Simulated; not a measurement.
# What HF and r²SCAN cost for CH3GeInO

CH3GeInO has 7 atoms, and is taken here as neutral and with spin multiplicity 1. A run at the r²SCAN-D4/def2-SVP level (101 basis functions) took 1.9 s, on 2 threads of an Arm Neoverse V1. Every run below took under ten seconds.

Neighbour distances include: In–O 2.32 Å, In–C 2.36 Å, Ge–O 1.79 Å, Ge–C 1.92 Å. No bond of normal length joins CHGeInO, H and H, which come within 0.82 Å. Single points, computed with an electronic-structure code. Hardware for each run: 2 threads of an Arm Neoverse V1.

| Method | Basis | Energy (hartree) | Wall time | Notes |
| --- | --- | --- | --- | --- |
| r²SCAN-D4 | def2-SVP (101 functions) | −2381.83536 | 1.9 s | no search from other starts; core potential |
| HF | STO-3G (58 functions) | −7847.45238 | 0.62 s |  |

No cost ratio is given, since the runs differ in settings.

The r²SCAN-D4/def2-SVP run was launched with `dft run input.yaml --threads 2 --pin off --max-ram 4350MiB --events-out events.jsonl --progress --plain --runs-dir runs`.

Times are wall-clock times, each measured once on a shared host, where other jobs can slow it. The times of the program are those of a development build of December 2026. Unless noted, its times include a search for a lower state from other starts. Results belong to these settings; their convergence is not shown here.
